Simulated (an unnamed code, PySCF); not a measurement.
# How long does CCSD(T) take for C3H6LiO?

C3H6LiO has 11 atoms, and is taken here with a charge of +1 and with spin multiplicity 1. A run at the CCSD(T)/def2-TZVPPD level (275 basis functions) finished in 1.9 min in the unnamed code, on 4 threads of an Intel Xeon Platinum 8488C (Sapphire Rapids).

Neighbour distances: C–O 1.23 Å, C–C 1.48 Å, Li–O 1.73 Å, C–H 1.09 to 1.10 Å. Single points, run with the unnamed code. Each run used 4 threads of an Intel Xeon Platinum 8488C (Sapphire Rapids).

| Method | Basis | Energy (hartree) | Correlation energy (hartree) | Wall time | Notes |
| --- | --- | --- | --- | --- | --- |
| PBE-D4 | def2-TZVPPD (275 functions) | −200.32767 | – | 2.4 s |  |
| revPBE-D4 | def2-TZVPPD (275 functions) | −200.54908 | – | 2.6 s |  |
| B97M-V | def2-TZVPPD (275 functions) | −200.59828 | – | 7.0 s |  |
| r²SCAN-D4 | def2-TZVPPD (275 functions) | −200.47770 | – | 3.9 s |  |
| HF | STO-3G (31 functions) | −196.80321 | – | 0.10 s |  |
| B3LYP-D4 | def2-TZVPPD (275 functions) | −200.61383 | – | 2.8 s |  |
| HSE06-D4 | def2-TZVPPD (275 functions) | −200.33702 | – | 2.9 s |  |
| ωB97M-V | def2-TZVPPD (275 functions) | −200.49688 | – | 7.5 s |  |
| B2PLYP | def2-TZVPPD (275 functions) | −200.42670 | – | 8.0 s | 4 frozen orbitals |
| MP2 | def2-QZVPPD (488 functions) | −200.17790 | −0.81262 | 28 s | 4 frozen orbitals |
| CCSD(T) | def2-TZVPPD (275 functions) | −200.18707 | −0.83098 | 1.9 min | 4 frozen orbitals |

At the same numerical settings on the same kind of machine, ωB97M-V/def2-TZVPPD took about 3.2 times as long as PBE-D4/def2-TZVPPD, B2PLYP/def2-TZVPPD about 3.4 times and CCSD(T)/def2-TZVPPD about 49 times. No ratio to PBE-D4/def2-TZVPPD is drawn for MP2/def2-QZVPPD, since the runs differ in settings.

Another geometry was used too. Neighbour distances: C–O 1.23 Å, C–C 1.49 Å, Li–O 1.73 Å, C–H 1.10 Å. Single points, computed with PySCF 2.14.0 (with in-house routines). Settings: def2-TZVP (174 functions); density fitting. Each run used 1 thread of an Arm Neoverse V2.

| Method | Energy (hartree) | HOMO–LUMO gap (eV) |
| --- | --- | --- |
| BP86-D3(BJ) | −200.58910 | 4.44 |
| M06-L | −200.57512 | 5.03 |
| B3LYP-D3(BJ) | −200.61286 | 6.62 |

The CCSD(T)/def2-TZVPPD run was launched with `dft run in.yaml --threads 4 --pin off --events-out ev --progress --plain --max-ram 9574MiB`.

Each time is the wall time of a single run on a host shared with other jobs, which makes it rough. The unnamed code was a development build of December 2026, and later builds may differ in speed. Unless noted, its times include a search for a lower state from other starts. The results hold for the settings shown, and need not be converged.
